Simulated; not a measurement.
# C6H8S at 3 levels of theory: results, times and hardware

C6H8S (SMILES C=CC(C=C)=CS) has 15 atoms, and is taken here as neutral and with spin multiplicity 1. A run at the CCSD(T)/def2-SVP level (142 basis functions) finished in 47 s, on 2 threads of an Arm Neoverse V2. Every run below took under a minute.

Neighbour distances: C–S 1.75 Å, C–C 1.34 to 1.47 Å, S–H 1.35 Å, C–H 1.09 to 1.10 Å. Single points, run with an electronic-structure code. Each run used 2 threads of an Arm Neoverse V2.

| Method | Basis | Energy (hartree) | Correlation energy (hartree) | Wall time | Notes |
| --- | --- | --- | --- | --- | --- |
| MP2 | def2-TZVPP (340 functions) | −630.57032 | −1.14737 | 18 s | 11 frozen orbitals |
| CCSD(T) | def2-SVP (142 functions) | −630.07258 | −1.04325 | 47 s | 11 frozen orbitals |

No ratio is drawn from the two times, since the runs differ in settings.

Another geometry was used too. Neighbour distances: C–S 1.75 Å, C–C 1.32 to 1.47 Å, S–H 1.33 Å, C–H 1.08 to 1.09 Å. Single point, computed with an electronic-structure code. Settings: def2-SVP (142 functions); no search from other starts. r²SCAN-D4 took 3.9 s on 2 threads of an Arm Neoverse V2. Result: energy −631.11146 hartree, HOMO–LUMO gap 3.48 eV.

The CCSD(T)/def2-SVP run was launched with `dft run input.yaml --threads 2 --pin off --max-ram 5220MiB --events-out events.jsonl --progress --plain --runs-dir runs`.

Times are wall-clock times, each measured once on a shared host, where other jobs can slow it. The program was a development build of December 2026, and later builds may differ in speed. Unless noted, its times include a search for a lower state from other starts. The results hold for the settings shown, and need not be converged.
